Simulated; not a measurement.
C6H14 at 8 levels of theory: results, times and hardware

C6H14 has 20 atoms, and is taken here with a charge of +1 and with spin multiplicity 2. A run at the CCSD(T)/def2-TZVPP level (382 basis functions) took 3.0 min, on one NVIDIA H100 GPU and 2 threads of an AMD EPYC 7R13 (Zen 3). Every run below took under five minutes.

Neighbour distances: C–C 1.52 to 1.54 Å, C–H 1.09 to 1.10 Å. Single points, run with an electronic-structure code. Settings: unrestricted. Each run used one NVIDIA H100 GPU and 2 threads of an AMD EPYC 7R13 (Zen 3).

Method     Basis                       Energy (hartree)  Correlation energy (hartree)  Wall time  Notes
PBE-D4     def2-TZVPP (382 functions)  −236.45821        –                             14 s
r²SCAN-D4  def2-TZVPP (382 functions)  −236.63903        –                             24 s
B3LYP-D4   def2-TZVPP (382 functions)  −236.81559        –                             28 s
PBE0-D4    def2-TZVPP (382 functions)  −236.49353        –                             15 s
ωB97M-V    def2-TZVPP (382 functions)  −236.62239        –                             18 s
B2PLYP     def2-TZVPP (382 functions)  −236.53663        –                             14 s       6 frozen orbitals
MP2        def2-QZVPP (762 functions)  −236.19208        −1.10232                      39 s       6 frozen orbitals
CCSD(T)    def2-TZVPP (382 functions)  −236.23706        −1.15898                      3.0 min    6 frozen orbitals

No ratio to PBE-D4/def2-TZVPP is drawn for the higher levels, because of different settings or searches for a lower state.

The CCSD(T)/def2-TZVPP run was launched with:
    dft run in.yaml --threads 2 --pin off --events-out ev --progress --plain --max-ram 32768MiB --backend cuda --devices 0, --max-vram 18GiB

Times are wall-clock times, each measured once on a host shared with other jobs, which makes it rough. Other jobs may have used the GPU too. The program was a development build of December 2026, and later builds may differ in speed. Unless noted, its times include a search for a lower state from other starts. The results hold for the settings shown, and need not be converged.
